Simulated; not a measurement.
# CHBrClF: results and run times by method

CHBrClF has 5 atoms, and is taken here with a charge of +1 and with spin multiplicity 2. A run at the PBE0/def2-TZVPD level (189 basis functions) took 53 s, on 1 thread of an Arm Neoverse V1. Every run below took under a minute.

Neighbour distances: C–Br 1.94 Å, C–Cl 1.76 Å, C–F 1.34 Å, C–H 1.09 Å. Single point, run with an electronic-structure code. Settings: def2-TZVPD (189 functions); unrestricted. PBE0 took 53 s on 1 thread of an Arm Neoverse V1. Result: energy −3171.97715 hartree.

Another geometry was used too. Neighbour distances: C–Br 1.97 Å, C–Cl 1.78 Å, C–F 1.34 Å, C–H 1.11 Å. Single point, run with an electronic-structure code. Settings: def2-SVP (83 functions); unrestricted. PBE took 6.9 s on 1 thread of an Intel Xeon Platinum 8375C (Ice Lake). Result: energy −3171.22388 hartree.

The PBE0/def2-TZVPD run was launched with `dft run input.yaml --threads 1 --pin off --max-ram 2610MiB --events-out events.jsonl --progress --plain --runs-dir runs`.

Times are wall-clock times, each measured once on a shared host, where other jobs can slow it. The program was a development build of December 2026, and later builds may differ in speed. Unless noted, its times include a search for a lower state from other starts. The results hold for the settings shown, and need not be converged.
